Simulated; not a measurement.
# How long does CCSD(T) take for CH5AlS?

CH5AlS has 8 atoms, and is taken here as neutral and with spin multiplicity 1. A run at the CCSD(T)/def2-TZVPP level (185 basis functions) finished in 35 s, on 2 threads of an Arm Neoverse V2.

Neighbour distances include: Al–S 2.19 Å, Al–C 1.95 Å, S–H 1.34 Å, Al–H 1.58 Å. Single points, computed with an electronic-structure code. Each run used 2 threads of an Arm Neoverse V2.

| Method | Basis | Energy (hartree) | Correlation energy (hartree) | HOMO–LUMO gap (eV) | Wall time | Notes |
| --- | --- | --- | --- | --- | --- | --- |
| LDA | def2-TZVPP (185 functions) | −678.98245 | – | – | 1.3 s |  |
| PBE-D4 | def2-TZVPP (185 functions) | −681.44750 | – | – | 2.1 s |  |
| B97M-V | def2-TZVPP (185 functions) | −681.66238 | – | – | 8.0 s |  |
| r²SCAN-D4 | def2-TZVPP (185 functions) | −681.73645 | – | – | 4.3 s |  |
| HF | STO-3G (28 functions) | −672.55037 | – | – | 0.15 s |  |
| B3LYP-D4 | def2-TZVPP (185 functions) | −681.87238 | – | – | 2.6 s |  |
| PBE0-D4 | def2-TZVPP (185 functions) | −681.51372 | – | 6.73 | 2.8 s |  |
| ωB97M-V | def2-TZVPP (185 functions) | −681.74512 | – | – | 9.0 s |  |
| PBE-QIDH | def2-TZVPP (185 functions) | −681.33123 | – | – | 4.9 s | 11 frozen orbitals |
| MP2 | def2-QZVPP (347 functions) | −680.80582 | −0.47288 | – | 17 s | 11 frozen orbitals |
| RPA@PBE | def2-TZVPP (185 functions) | −681.06184 | −0.78479 | – | 4.5 s | 11 frozen orbitals |
| CCSD(T) | def2-TZVPP (185 functions) | −680.81555 | −0.50292 | – | 35 s | 11 frozen orbitals |

On like hardware and at like settings, PBE-QIDH/def2-TZVPP took about 2.3 times as long as PBE-D4/def2-TZVPP, RPA@PBE/def2-TZVPP about 2.1 times and CCSD(T)/def2-TZVPP about 16 times. No ratio to PBE-D4/def2-TZVPP is drawn for MP2/def2-QZVPP, since the runs differ in settings.

The CCSD(T)/def2-TZVPP run was launched with `dft run in.yaml --threads 2 --pin off --events-out ev --progress --plain --max-ram 4352MiB`.

Times are wall-clock times, each measured once on a host shared with other jobs, which makes it rough. The program was a development build of December 2026, and later builds may differ in speed. Unless noted, its times include a search for a lower state from other starts. Results belong to these settings; their convergence is not shown here.
